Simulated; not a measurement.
# BaAl at 2 levels of theory: results, times and hardware

The system is a crystal of composition BaAl. A run at the r²SCAN level (2 atoms, 8×8×8 k mesh) took 4.2 s, on 2 threads of an Arm Neoverse V2. Every run below took under ten seconds.

Cell: 2 atoms, space group Pm-3m, edges of 4.143 Å, angles of 90°, 35.56 Å³ per atom. Single points with forces and stress, run with an electronic-structure code. Settings: no spin polarisation. Hardware for each run: 2 threads of an Arm Neoverse V2.
- PBE (plane waves to 420 eV with PAW; 6×6×6 mesh): 0.95 s; no gap, pressure −0.1 GPa
- r²SCAN (plane waves to 500 eV with PAW; 8×8×8 mesh): 4.2 s; no gap, pressure 0.3 GPa

No cost ratio is given, since the runs differ in settings.

The r²SCAN run was launched with `dft run input.yaml --threads 2 --pin off --max-ram 2662MiB --backend cpu --events-out ev --progress --plain --runs-dir out`.

Each time is the wall time of a single run on a shared host, where other jobs can slow it. The times of the program are those of a development build of December 2026. Results belong to these settings; their convergence is not shown here.
